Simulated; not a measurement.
# MgZr2: results and run times by method

The system is a crystal of composition MgZr2. A relaxation of cell and atoms at the r²SCAN level (3 atoms, 10×10×10 k mesh) needed 52 s, on 2 threads of an Arm Neoverse V1.

Starting cell: 3 atoms, space group R-3m, edges of 7.997 Å, angles of 23.3°, 23.46 Å³ per atom. Relaxations of cell and atoms, computed with an electronic-structure code. Settings: no spin polarisation.

| Method | Basis | k mesh | Relaxed volume (Å³/atom) | Gap (eV) | Wall time | Hardware |
| --- | --- | --- | --- | --- | --- | --- |
| PBE | PAW, 420 eV | 18×18×18 | 23.48 | none | 2.9 min | 1 thread, Intel Xeon Platinum 8375C (Ice Lake) |
| r²SCAN | PAW, 500 eV | 10×10×10 | 23.51 | none | 52 s | 2 threads, Arm Neoverse V1 |

No cost ratio is given, since the runs differ in hardware and settings.

The r²SCAN run was launched with `dft run input.yaml --threads 2 --pin off --max-ram 5632MiB --backend cpu --events-out ev --progress --plain --runs-dir out`.

Times are wall-clock times, each measured once on a shared host, where other jobs can slow it. The times of the program are those of a development build of December 2026. Results belong to these settings; their convergence is not shown here.
